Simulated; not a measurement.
# Si3H8SO2: results and run times by method

Si3H8SO2 (SMILES [SiH3]O[SiH](S)O[SiH3]) has 14 atoms, and is taken here as neutral and with spin multiplicity 1. A run at the CCSD(T)/def2-SVP level (140 basis functions) needed 17 s, on 4 threads of an Arm Neoverse V1. Every run below took under a minute.

Neighbour distances: Si–S 2.15 Å, Si–O 1.64 to 1.67 Å, S–H 1.35 Å, Si–H 1.48 to 1.49 Å. Single points, computed with an electronic-structure code. Each one ran with 4 threads of an Arm Neoverse V1.
- MP2 (def2-TZVPP, 342 functions; 22 frozen orbitals): 8.7 s; energy −1420.07760 hartree, correlation energy −1.01472 hartree
- CCSD(T) (def2-SVP, 140 functions; 22 frozen orbitals): 17 s; energy −1419.28523 hartree, correlation energy −0.88049 hartree

No cost ratio is given, since the runs differ in settings.

Another geometry was used too. Neighbour distances: Si–S 2.13 Å, Si–O 1.60 to 1.63 Å, S–H 1.32 Å, Si–H 1.44 to 1.46 Å. Single point, computed with an electronic-structure code. Settings: def2-SVP (140 functions); no search from other starts. r²SCAN-D4 took 2.2 s on 4 threads of an Arm Neoverse V1. Result: energy −1421.41005 hartree.

The CCSD(T)/def2-SVP run was launched with `dft run input.yaml --threads 4 --pin off --max-ram 7830MiB --events-out events.jsonl --progress --plain --runs-dir runs`.

Times are wall-clock times, each measured once on a host shared with other jobs, which makes it rough. The times of the program are those of a development build of December 2026. Unless noted, its times include a search for a lower state from other starts. Results belong to these settings; their convergence is not shown here.
